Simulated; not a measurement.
# The cost of calculations on C2H5S

C2H5S (SMILES C=C[SH2+]) has 8 atoms, and is taken here with a charge of +1 and with spin multiplicity 1. A run at the CCSD(T)/def2-TZVPP level (174 basis functions) finished in 24 s, on 2 threads of an Arm Neoverse V2. Every run below took under a minute.

Neighbour distances: C–S 1.77 Å, C–C 1.32 Å, S–H 1.36 Å, C–H 1.08 Å. Single points, run with an electronic-structure code. Settings: def2-TZVPP (174 functions). Hardware for each run: 2 threads of an Arm Neoverse V2.
- PBE-D4: 1.5 s; energy −476.84980 hartree
- r²SCAN-D4: 3.1 s; energy −477.04955 hartree
- B3LYP-D4: 2.3 s; energy −477.15762 hartree
- PBE0-D4: 2.2 s; energy −476.89219 hartree, HOMO–LUMO gap 7.63 eV
- ωB97M-V: 7.0 s; energy −477.05665 hartree
- CCSD(T) (7 frozen orbitals): 24 s; energy −476.47837 hartree, correlation energy −0.56022 hartree

On like hardware and at like settings, r²SCAN-D4 took about 2.0 times as long as PBE-D4, ωB97M-V about 4.7 times and CCSD(T) about 16 times.

The CCSD(T) run was launched with `dft run in.yaml --threads 2 --pin off --events-out ev --progress --plain --max-ram 4352MiB`.

Times are wall-clock times, each measured once on a shared host, where other jobs can slow it. The program was a development build of December 2026, and later builds may differ in speed. Unless noted, its times include a search for a lower state from other starts. Results belong to these settings; their convergence is not shown here.
